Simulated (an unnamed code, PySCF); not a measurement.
The cost of calculations on C4H2N2S

C4H2N2S (SMILES C#Cc1cnsn1) has 9 atoms, and is taken here as neutral and with spin multiplicity 1. A TDDFT calculation at the PBE0/def2-SVPD level (163 basis functions) finished in PySCF.

Neighbour distances: N–S 1.61 to 1.63 Å, C–N 1.31 to 1.32 Å, C–C 1.20 to 1.42 Å, C–H 1.05 to 1.07 Å. Single points, computed with the unnamed code. Hardware for each run: 2 threads of an Intel Xeon Platinum 8488C (Sapphire Rapids).

Method     Basis                     Energy (hartree)  Wall time  Notes
r²SCAN-D4  def2-SVP (112 functions)  −660.73073        1.4 s      no search from other starts
HF         STO-3G (41 functions)     −651.30854        0.26 s

No ratio is drawn from the two times, since the runs differ in settings.

Neighbour distances: N–S 1.61 to 1.63 Å, C–N 1.31 to 1.32 Å, C–C 1.20 to 1.42 Å, C–H 1.05 to 1.07 Å. TDDFT calculation with polarisability, run with PySCF 2.14.0 (with in-house routines). Settings: def2-SVPD (163 functions); density fitting; PBE0 (6 singlets and 2 triplets). Result: lowest singlet excitation 4.82 eV, HOMO–LUMO gap 5.59 eV.

The r²SCAN-D4/def2-SVP run was launched with:
    dft run input.yaml --threads 2 --pin off --max-ram 4350MiB --events-out events.jsonl --progress --plain --runs-dir runs

Each time is the wall time of a single run on a host shared with other jobs, which makes it rough. The unnamed code was a development build of December 2026, and later builds may differ in speed. Unless noted, its times include a search for a lower state from other starts. Results belong to these settings; their convergence is not shown here.
